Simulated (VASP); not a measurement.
How long does r²SCAN take for ZnAs2O6?

The system is a crystal of composition ZnAs2O6. A run at the r²SCAN level (9 atoms, 5×5×4 k mesh) needed 15 min in VASP, with 1 MPI rank on an AMD EPYC 7R13 (Zen 3).

Cell: 9 atoms, space group P-31m, edges of 4.716, 4.716 and 4.848 Å, angles of 90°, 90° and 120°, 10.38 Å³ per atom. Single points with forces and stress, computed with VASP 6.6.1. Settings: a 5×5×4 k mesh; no spin polarisation. Each one ran with 1 MPI rank on an AMD EPYC 7R13 (Zen 3).

Method  Basis                    Gap (eV)  Pressure (GPa)  Largest force (eV/Å)  Wall time
RPBE    PAW (As, O, Zn), 600 eV  3.06      26.4            3.418                 3.8 min
r²SCAN  PAW (As, O, Zn), 660 eV  3.62      11.9            2.746                 15 min

No ratio is drawn from the two times, since the runs differ in settings. The forces show that the atoms are well away from equilibrium. The time of r²SCAN includes a first step with PBE, which took 4.3 min. A busy host probably lengthened the runs of RPBE and r²SCAN.

Each step of the r²SCAN run was launched with:
    mpirun -np 1 vasp_std > vasp.out

Each time is the wall time of a single run on a host shared with other jobs, which makes it rough. Gaps are read on the k mesh, which can miss the band edges. The results hold for the settings shown, and need not be converged.
